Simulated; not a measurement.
# Timings for GaBHS: PBE, CCSDT(Q) and more

GaBHS has 4 atoms, and is taken here as neutral and with spin multiplicity 4, which need not be its ground state. A run at the CCSDT(Q)/cc-pVDZ level (64 basis functions) took 4.6 min, on 1 thread of an Arm Neoverse N1. Every run below took under five minutes.

Neighbour distances: Ga–S 2.01 Å, Ga–B 2.01 Å, B–H 1.19 Å. Single points, run with an electronic-structure code. Settings: unrestricted. Hardware for each run: 1 thread of an Arm Neoverse N1.

| Method | Basis | Energy (hartree) | Correlation energy (hartree) | Wall time | Notes |
| --- | --- | --- | --- | --- | --- |
| PBE | cc-pVDZ (64 functions) | −2347.81706 | – | 28 s |  |
| revPBE | cc-pVDZ (64 functions) | −2348.10737 | – | 28 s |  |
| r²SCAN | cc-pVDZ (64 functions) | −2348.27181 | – | 80 s |  |
| HF | cc-pVDZ (64 functions) | −2345.91415 | – | 12 s |  |
| B3LYP | cc-pVDZ (64 functions) | −2348.39013 | – | 24 s |  |
| PBE0 | cc-pVDZ (64 functions) | −2347.89759 | – | 24 s |  |
| ωB97M-V | cc-pVDZ (64 functions) | −2348.17850 | – | 1.7 min |  |
| B2PLYP | cc-pVDZ (64 functions) | −2347.73143 | – | 21 s | 20 frozen orbitals |
| MP2 | cc-pVDZ (64 functions) | −2362.12686 | −0.20814 | 18 s | 20 frozen orbitals; scalar-relativistic; also forces |
| RPA@PBE | cc-pVDZ (64 functions) | −2346.28843 | −0.41075 | 28 s | 20 frozen orbitals |
| CCSD(T) | cc-pVDZ (64 functions) | −2346.16886 | −0.25471 | 48 s | 20 frozen orbitals |
| CCSDT | STO-3G (33 functions) | −2319.13077 | −0.11632 | 1.6 s | 20 frozen orbitals; no search from other starts |
| CCSDT(Q) | cc-pVDZ (64 functions) | −2346.17119 | −0.25703 | 4.6 min | 20 frozen orbitals |

No ratio to PBE/cc-pVDZ is drawn for the higher levels, because of different settings or searches for a lower state. ⟨S²⟩ of the unrestricted determinant reaches 4.03, against 3.75 for a pure spin state. CCSDT(Q)/cc-pVDZ lies 2.33 millihartree below CCSD(T)/cc-pVDZ. The T1 diagnostic reaches 0.063, so coupled cluster is less dependable here than usual.

The CCSDT(Q)/cc-pVDZ run was launched with `dft run in.yaml --threads 1 --pin off --events-out ev --progress --plain --max-ram 2393MiB`.

Times are wall-clock times, each measured once on a shared host, where other jobs can slow it. The times of the program are those of a development build of December 2026. Unless noted, its times include a search for a lower state from other starts. Results belong to these settings; their convergence is not shown here.
